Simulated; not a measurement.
# SbH3Te at 8 levels of theory: results, times and hardware

SbH3Te has 5 atoms, and is taken here with a charge of +1 and with spin multiplicity 2. A run at the CCSD(T)/def2-TZVPP level (142 basis functions) needed 2.3 min, on 2 threads of an Arm Neoverse V2. Every run below took under five minutes.

Neighbour distances: Sb–Te 2.76 Å, Te–H 1.66 Å, Sb–H 1.71 Å. Single points, computed with an electronic-structure code. Settings: unrestricted; core potential. Each run used 2 threads of an Arm Neoverse V2.

| Method | Basis | Energy (hartree) | Correlation energy (hartree) | Wall time | Notes |
| --- | --- | --- | --- | --- | --- |
| PBE-D4 | def2-TZVPP (142 functions) | −509.76776 | – | 3.4 s |  |
| r²SCAN-D4 | def2-TZVPP (142 functions) | −509.97707 | – | 7.0 s |  |
| B3LYP-D4 | def2-TZVPP (142 functions) | −509.96007 | – | 4.4 s |  |
| PBE0-D4 | def2-TZVPP (142 functions) | −509.79648 | – | 3.8 s |  |
| ωB97M-V | def2-TZVPP (142 functions) | −509.69776 | – | 14 s |  |
| B2PLYP | def2-TZVPP (142 functions) | −509.38697 | – | 6.0 s | 8 frozen orbitals |
| MP2 | def2-QZVPP (254 functions) | −508.92832 | −1.18343 | 21 s | 8 frozen orbitals |
| CCSD(T) | def2-TZVPP (142 functions) | −508.53642 | −0.79572 | 2.3 min | 8 frozen orbitals |

No ratio to PBE-D4/def2-TZVPP is drawn for the higher levels, because of different settings or searches for a lower state.

The CCSD(T)/def2-TZVPP run was launched with `dft run in.yaml --threads 2 --pin off --events-out ev --progress --plain --max-ram 4352MiB`.

Each time is the wall time of a single run on a shared host, where other jobs can slow it. The program was a development build of December 2026, and later builds may differ in speed. Unless noted, its times include a search for a lower state from other starts. The results hold for the settings shown, and need not be converged.
